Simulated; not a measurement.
# TiN3H6 at 3 levels of theory: results, times and hardware

TiN3H6 has 10 atoms, and is taken here with a charge of −1 and with spin multiplicity 1. A run at the PBE0-D4/def2-TZVPD level (213 basis functions) took 4.1 s, on 4 threads of an Arm Neoverse V1. Every run below took under ten seconds.

Neighbour distances: Ti–N 1.89 Å, N–H 1.02 Å. Single points, run with an electronic-structure code. Settings: def2-TZVPD (213 functions); no search from other starts. Hardware for each run: 4 threads of an Arm Neoverse V1.

| Method | Energy (hartree) | HOMO–LUMO gap (eV) | Wall time | Notes |
| --- | --- | --- | --- | --- |
| LDA | −1014.08013 | 0.78 | 1.8 s | started from an earlier run |
| PBE-D4 | −1017.06758 | 0.72 | 3.3 s | started from an earlier run |
| PBE0-D4 | −1017.07008 | 1.67 | 4.1 s |  |

No ratio to PBE-D4 is drawn for PBE0-D4, since the runs differ in settings. The highest filled level lies above zero in at least one run, where the extra charge is then held only by the finite basis.

The PBE0-D4 run was launched with `dft run in.yaml --threads 4 --pin off --events-out ev --progress --plain --max-ram 4787MiB`.

Each time is the wall time of a single run on a host shared with other jobs, which makes it rough. The times of the program are those of a development build of December 2026. Results belong to these settings; their convergence is not shown here.
